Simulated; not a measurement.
CH3Cl2FOSW at 11 levels of theory: results, times and hardware

CH3Cl2FOSW (SMILES C[O][W]([F])(=[S])([Cl])[Cl]) has 10 atoms, and is taken here as neutral and with spin multiplicity 1. A run at the CCSD(T)/def2-TZVPP level (317 basis functions) finished in 21 s, on one NVIDIA H100 GPU and 2 threads of an AMD EPYC 7R13 (Zen 3). Every run below took under a minute.

Neighbour distances include: W–Cl 2.29 to 2.31 Å, W–S 2.10 Å, W–F 1.87 Å, W–O 1.84 Å. Single points, run with an electronic-structure code. Settings: core potential. Hardware for each run: one NVIDIA H100 GPU and 2 threads of an AMD EPYC 7R13 (Zen 3).

Method        Basis                       Energy (hartree)  Correlation energy (hartree)  HOMO–LUMO gap (eV)  Dipole (D)  Wall time  Notes
LDA           def2-TZVPP (317 functions)  −1595.09535       –                             2.88                –           13 s
BLYP-D4       def2-TZVPP (317 functions)  −1601.03162       –                             2.91                –           14 s
B97M-V        def2-TZVPP (317 functions)  −1600.65791       –                             3.35                –           17 s
r²SCAN-D4     def2-TZVPP (317 functions)  −1600.91578       –                             3.26                3.47        15 s       also forces
CAM-B3LYP-D4  def2-TZVPP (317 functions)  −1600.96420       –                             7.21                –           14 s
HSE06-D4      def2-TZVPP (317 functions)  −1600.34500       –                             4.11                –           14 s
PBE0-D4       def2-TZVPP (317 functions)  −1600.37779       –                             4.88                –           16 s
B2PLYP        def2-TZVPP (317 functions)  −1600.41369       –                             –                   –           16 s       18 frozen orbitals
MP2           def2-QZVPP (552 functions)  −1599.11270       −1.91199                      –                   –           20 s       18 frozen orbitals
RPA@PBE       def2-TZVPP (317 functions)  −1599.64611       −2.61445                      –                   –           29 s       18 frozen orbitals
CCSD(T)       def2-TZVPP (317 functions)  −1598.97446       −1.82153                      –                   –           21 s       18 frozen orbitals

No ratio to LDA/def2-TZVPP is drawn for the higher levels, because of different settings or a GPU on a shared host. A busy host probably lengthened several of these runs.

The CCSD(T)/def2-TZVPP run was launched with:
    dft run in.yaml --threads 2 --pin off --events-out ev --progress --plain --max-ram 32768MiB --backend cuda --devices 0, --max-vram 18GiB

Times are wall-clock times, each measured once on a shared host, where other jobs can slow it. Other jobs may have used the GPU too. The times of the program are those of a development build of December 2026. Unless noted, its times include a search for a lower state from other starts. The results hold for the settings shown, and need not be converged.
